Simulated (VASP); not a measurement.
# The cost of calculations on Pb4Se2S2

The system is an interface cell of composition Pb4Se2S2. A run at the HSE06 level (8 atoms, 4×4×1 k mesh) took 55 min in VASP, with 1 MPI rank on an AMD EPYC (Zen 5).

Cell: 8 atoms, edges of 4.313, 4.313 and 12.002 Å, angles of 90°. Single points with forces and stress, run with VASP 6.6.1. Settings: plane waves to 400 eV with PAW (Pb_d, S, Se); no spin polarisation. Each run used 1 MPI rank on an AMD EPYC (Zen 5).

| Method | k mesh | Gap (eV) | Largest force (eV/Å) | Wall time |
| --- | --- | --- | --- | --- |
| PBEsol | 6×6×2 | 0.26 | 0.009 | 2.2 min |
| HSE06 | 4×4×1 | 0.80 | 0.018 | 55 min |

No cost ratio is given, since the runs differ in settings. The time of HSE06 includes a first step with PBE, which took 33 s.

Each step of the HSE06 run was launched with `mpirun -np 1 vasp_std > vasp.out`.

Times are wall-clock times, each measured once on a shared host, where other jobs can slow it. Gaps lie between the cell's highest filled and lowest empty level on the k mesh. The results hold for the settings shown, and need not be converged.
